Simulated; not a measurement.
# C6H6Mg: results and run times by method

C6H6Mg has 13 atoms, and is taken here with a charge of +1 and with spin multiplicity 2. A run at the B2PLYP/def2-TZVPP level took 19 s, on 4 threads of an Intel Xeon 6975P-C (Granite Rapids).

Neighbour distances: Mg–C 2.67 Å, C–C 1.40 Å, C–H 1.08 Å. Single points, run with an electronic-structure code. Settings: def2-TZVPP; unrestricted. Hardware for each run: 4 threads of an Intel Xeon 6975P-C (Granite Rapids).

| Method | Energy (hartree) | Wall time | Notes |
| --- | --- | --- | --- |
| LDA | −429.07350 | 2.1 s |  |
| PBE-D4 | −431.75410 | 3.7 s |  |
| r²SCAN-D4 | −432.01714 | 6.7 s |  |
| B3LYP-D4 | −432.21878 | 6.3 s |  |
| PBE0-D4 | −431.80040 | 6.2 s |  |
| ωB97M-V | −432.06418 | 15 s |  |
| B2PLYP | −431.90162 | 19 s | 7 frozen orbitals |

No ratio to PBE-D4 is drawn for the higher levels, because of searches for a lower state.

The B2PLYP run was launched with `dft run input.yaml --threads 4 --pin off --max-ram 10240MiB --backend cpu --events-out ev --progress --plain --runs-dir out`.

Times are wall-clock times, each measured once on a host shared with other jobs, which makes it rough. The program was a development build of December 2026, and later builds may differ in speed. Unless noted, its times include a search for a lower state from other starts. Results belong to these settings; their convergence is not shown here.
